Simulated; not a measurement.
# Timings for MoO3: PBE, CCSD(T) and more

MoO3 has 4 atoms, and is taken here with a charge of +1 and with spin multiplicity 2. A run at the CCSD(T)/def2-TZVPP level (149 basis functions) finished in 41 s, on 4 threads of an AMD EPYC 9B45 (Zen 5), building on an earlier run. Every run below took under a minute.

Neighbour distances: Mo–O 1.67 to 1.84 Å. Single points, computed with an electronic-structure code. Settings: def2-TZVP (133 functions); unrestricted; no search from other starts; core potential; started from an earlier run. Each run used 4 threads of an Arm Neoverse V2.

| Method | Energy (hartree) | Correlation energy (hartree) | Wall time | Notes |
| --- | --- | --- | --- | --- |
| PBE-D4 | −293.48986 | – | 1.6 s |  |
| r²SCAN-D4 | −293.59784 | – | 7.5 s | also forces |
| HF | −291.85375 | – | 1.4 s |  |
| BHLYP-D4 | −293.37063 | – | 4.8 s |  |
| LC-ωPBE | −293.48253 | – | 3.9 s |  |
| PBE0-D4 | −293.38732 | – | 3.9 s |  |
| B2PLYP | −293.41865 | – | 9.0 s | 3 frozen orbitals |
| MP2 | −292.88220 | −1.02844 | 1.8 s | 3 frozen orbitals |
| RPA@PBE | −293.40931 | −1.69911 | 2.4 s | 3 frozen orbitals |

No ratio to PBE-D4 is drawn for the higher levels, because of different settings or a start from an earlier run. ⟨S²⟩ of the unrestricted determinant reaches 1.97, against 0.75 for a pure spin state.

Another geometry was used too. Neighbour distances: Mo–O 1.70 Å. Single points, computed with an electronic-structure code. Settings: unrestricted; no search from other starts; core potential; started from an earlier run. Each run used 4 threads of an AMD EPYC 9B45 (Zen 5).

| Method | Basis | Energy (hartree) | Correlation energy (hartree) | Wall time | Notes |
| --- | --- | --- | --- | --- | --- |
| PBE-D4 | def2-TZVP (133 functions) | −293.48746 | – | 0.75 s |  |
| CCSD(T) | def2-TZVPP (149 functions) | −293.08631 | −1.22356 | 41 s | 3 frozen orbitals |

No ratio is drawn from the two times, since the runs differ in settings. ⟨S²⟩ of the unrestricted determinant reaches 2.06, against 0.75 for a pure spin state. The T1 diagnostic reaches 0.100, so coupled cluster is less dependable here than usual.

The CCSD(T)/def2-TZVPP run was launched with `dft run in.yaml --threads 4 --pin off --events-out ev --progress --plain --max-ram 3916MiB`.

Times are wall-clock times, each measured once on a host shared with other jobs, which makes it rough. The program was a development build of December 2026, and later builds may differ in speed. Results belong to these settings; their convergence is not shown here.
